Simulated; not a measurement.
# The cost of calculations on KAu3

The system is a crystal of composition KAu3. A relaxation of cell and atoms at the r²SCAN level (4 atoms, 10×10×10 k mesh) took 41 s, on 1 thread of a virtual AMD Turin (Zen 5).

Starting cell: 4 atoms, space group Pm-3m, edges of 4.363 Å, angles of 90°, 20.77 Å³ per atom. Relaxation of cell and atoms, run with an electronic-structure code. Settings: plane waves to 500 eV with PAW; a 10×10×10 k mesh; no spin polarisation. r²SCAN took 41 s on 1 thread of a virtual AMD Turin (Zen 5). Result: relaxed volume 20.67 Å³/atom, no gap.

Starting cell: 4 atoms, space group Pm-3m, edges of 4.323 Å, angles of 90°, 20.20 Å³ per atom. Relaxation of cell and atoms, run with an electronic-structure code. Settings: plane waves to 420 eV with PAW; a 10×10×10 k mesh; no spin polarisation. PBEsol took 30 s on 1 thread of an Arm Neoverse V2. Result: relaxed volume 19.69 Å³/atom, no gap.

The r²SCAN run was launched with `dft run input.yaml --threads 1 --pin off --max-ram 2560MiB --backend cpu --events-out ev --progress --plain --runs-dir out`.

Times are wall-clock times, each measured once on a shared host, where other jobs can slow it. The program was a development build of December 2026, and later builds may differ in speed. Results belong to these settings; their convergence is not shown here.
